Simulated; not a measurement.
# Timings for Sn3F4: PBE, CCSD(T) and more

Sn3F4 has 7 atoms, and is taken here with a charge of +1 and with spin multiplicity 2. A run at the CCSD(T)/def2-SVP level (134 basis functions) finished in 4.2 min, on 4 threads of an Arm Neoverse V1, building on an earlier run.

Neighbour distances: Sn–Sn 3.21 Å, Sn–F 2.10 to 2.25 Å. Single points, computed with an electronic-structure code. Settings: unrestricted; no search from other starts; core potential; started from an earlier run. Hardware for each run: 4 threads of an Arm Neoverse V1.

| Method | Basis | Energy (hartree) | Correlation energy (hartree) | Wall time | Notes |
| --- | --- | --- | --- | --- | --- |
| PBE-D4 | def2-TZVP (274 functions) | −1042.12816 | – | 9.5 s | also forces |
| r²SCAN-D4 | def2-TZVP (274 functions) | −1042.57347 | – | 18 s |  |
| HSE06-D4 | def2-TZVP (274 functions) | −1042.10297 | – | 23 s |  |
| PBE0-D4 | def2-TZVP (274 functions) | −1042.12344 | – | 23 s |  |
| ωB97M-V | def2-TZVP (274 functions) | −1042.25864 | – | 49 s |  |
| B2PLYP | def2-TZVP (274 functions) | −1041.65882 | – | 29 s | 16 frozen orbitals |
| MP2 | def2-TZVP (274 functions) | −1039.91924 | −1.90007 | 26 s | 16 frozen orbitals |
| CCSD(T) | def2-SVP (134 functions) | −1038.55236 | −1.05071 | 4.2 min | 16 frozen orbitals |

No ratio to PBE-D4/def2-TZVP is drawn for the higher levels, since the runs differ in settings.

The CCSD(T)/def2-SVP run was launched with `dft run in.yaml --threads 4 --pin off --events-out ev --progress --plain --max-ram 8704MiB`.

Each time is the wall time of a single run on a host shared with other jobs, which makes it rough. The times of the program are those of a development build of December 2026. The results hold for the settings shown, and need not be converged.
